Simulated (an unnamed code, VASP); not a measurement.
# Timings for InAs: PBE, PBE0 and more

The system is a slab of composition InAs. A run at the PBE0 level (2 atoms, 6×6×1 k mesh) finished in 53 s in the unnamed code, on one NVIDIA H100 GPU and 2 threads of an AMD EPYC 7R13 (Zen 3).

Cell: 2 atoms, edges of 4.316, 4.316 and 24.600 Å, angles of 90°, 90° and 120°. Single points with forces, stress and bands on a path, computed with the unnamed code. Settings: no spin polarisation.

| Method | Basis | k mesh | Gap (eV) | Largest force (eV/Å) | Wall time | Hardware | Notes |
| --- | --- | --- | --- | --- | --- | --- | --- |
| PBE | PAW, 420 eV | 12×12×1 | 0.81 | 0.181 | 7.9 s | 2 threads, AMD EPYC 7R13 (Zen 3) |  |
| r²SCAN | PAW, 500 eV | 12×12×1 | 1.21 | 0.012 | 13 s | 2 threads, AMD EPYC 7R13 (Zen 3) |  |
| PBE0 | PAW, 420 eV | 6×6×1 | 2.15 | 0.034 | 53 s | 1 × NVIDIA H100 + 2 threads, AMD EPYC 7R13 (Zen 3) | also fields on a grid |
| r²SCAN0 | PAW, 500 eV | 6×6×1 | 2.39 | 0.145 | 47 s | 1 × NVIDIA H100 + 2 threads, AMD EPYC 7R13 (Zen 3) |  |
| r²SCANh | PAW, 500 eV | 6×6×1 | 1.67 | 0.059 | 58 s | 1 × NVIDIA H100 + 2 threads, AMD EPYC 7R13 (Zen 3) |  |

No ratio to PBE is drawn for the higher levels, since the runs differ in hardware or settings.

Another structure of this composition, at the start: 2 atoms, edges of 4.359, 4.359 and 24.600 Å, angles of 90°, 90° and 120°. Relaxations of the atoms and part of the cell, run with the unnamed code. Settings: a 6×6×1 k mesh; no spin polarisation. Each run used one NVIDIA H100 GPU and 2 threads of an AMD EPYC 7R13 (Zen 3).

| Method | Basis | Gap (eV) | Wall time | Notes |
| --- | --- | --- | --- | --- |
| PBEsol | PAW, 420 eV | 0.87 | 33 s | also fields on a grid |
| r²SCAN | PAW, 500 eV | 1.21 | 29 s |  |

No cost ratio is given, since the runs differ in settings.

Cell: 2 atoms, edges of 4.316, 4.316 and 24.600 Å, angles of 90°, 90° and 120°. Single points with forces and stress, run with VASP 6.6.1. Settings: a 6×6×1 k mesh; no spin polarisation.

| Method | Basis | Gap (eV) | Largest force (eV/Å) | Hardware |
| --- | --- | --- | --- | --- |
| PBE | PAW (As, In_d), 400 eV | 0.80 | 0.199 | 1 MPI rank, Intel Xeon Platinum 8481C (Sapphire Rapids) |
| r²SCAN | PAW (As, In_d), 440 eV | 1.20 | 0.001 | 1 MPI rank, Intel Xeon |
| PBE0 | PAW (As, In_d), 400 eV | 2.15 | 0.042 | 1 MPI rank, AMD EPYC (Zen 5) |

The gap is 1.35 eV wider with PBE0 than with PBE.

The starting cell is the same as just above. Relaxation of the atoms and part of the cell, computed with the unnamed code. Further output: fields on a grid. Settings: plane waves to 420 eV with PAW; a 6×6×1 k mesh; no spin polarisation. HSE06 took 55 s on one NVIDIA H100 GPU and 2 threads of an AMD EPYC 7R13 (Zen 3). Result: gap 1.48 eV.

Each step of the PBE0 (VASP) run was launched with `mpirun -np 1 vasp_std > vasp.out`.

Each time is the wall time of a single run on a host shared with other jobs, which makes it rough. Other jobs may have used the GPU too. The times of the unnamed code are those of a development build of December 2026. Gaps lie between the cell's highest filled and lowest empty level on the k mesh. Results belong to these settings; their convergence is not shown here.
